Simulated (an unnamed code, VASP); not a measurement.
# ScAl7N8: results and run times by method

The system is a periodic cell of composition ScAl7N8. A run at the HSE06 level (96 atoms, 1×1×1 shifted k mesh) needed 16 s in the unnamed code, on one NVIDIA GB200 GPU and 8 threads of an Arm Neoverse V2.

Cell: 96 atoms, space group P1, edges of 9.504, 10.984 and 9.990 Å, angles of 90°, 10.86 Å³ per atom. Single point with forces, populations and analysis of states, run with the unnamed code. Settings: plane waves to 420 eV with PAW; a 1×1×1 shifted k mesh; no spin polarisation; symmetry off. HSE06 took 16 s on one NVIDIA GB200 GPU and 8 threads of an Arm Neoverse V2. Result: gap 5.85 eV, largest force 0.123 eV/Å.

The cell is the same as above. Single point with forces and stress, run with VASP 6.6.1. Settings: plane waves to 600 eV with PAW (Al, N, Sc_sv); a 1×1×1 shifted k mesh; no spin polarisation; symmetry off. PBEsol result: gap 4.31 eV, pressure 0.0 GPa, largest force 0.057 eV/Å.

The HSE06 run was launched with `dft run in.yaml --threads 8 --pin off --max-ram 118750MiB --runs-dir r --events-out ev --progress --plain --backend cuda --devices 0, --max-vram 170GiB`.

Times are wall-clock times, each measured once on a shared host, where other jobs can slow it. Other jobs may have used the GPU too. The times of the unnamed code are those of a development build of December 2026. Gaps are read on the k mesh, which can miss the band edges. The results hold for the settings shown, and need not be converged.
